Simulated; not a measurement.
# Timings for Cs2Li3Br5: PBE and r²SCAN

The system is a crystal of composition Cs2Li3Br5. A run at the r²SCAN level (10 atoms, 6×6×6 k mesh) took 2.6 min, on 2 threads of an Arm Neoverse N1. Every run below took under five minutes.

Cell: 10 atoms, space group C2/m, edges of 4.347, 8.169 and 10.058 Å, angles of 66.1°, 77.5° and 74.6°, 31.24 Å³ per atom. Single points with forces, stress, Bader charges and fields on a grid, computed with an electronic-structure code. Settings: plane waves to 500 eV with PAW; a 6×6×6 k mesh; no spin polarisation. Each run used 2 threads of an Arm Neoverse N1.
- PBE: 2.2 min; gap 4.46 eV, pressure 0.6 GPa, largest force 0.030 eV/Å
- r²SCAN: 2.6 min; gap 5.13 eV, pressure 0.1 GPa, largest force 0.029 eV/Å

No cost ratio is given, since the runs differ in settings. The gap is 0.67 eV wider with r²SCAN than with PBE.

The r²SCAN run was launched with `dft run input.yaml --threads 2 --pin off --max-ram 4096MiB --backend cpu --events-out ev --progress --plain --runs-dir out`.

Times are wall-clock times, each measured once on a shared host, where other jobs can slow it. The program was a development build of December 2026, and later builds may differ in speed. Gaps are read on the k mesh, which can miss the band edges. Results belong to these settings; their convergence is not shown here.
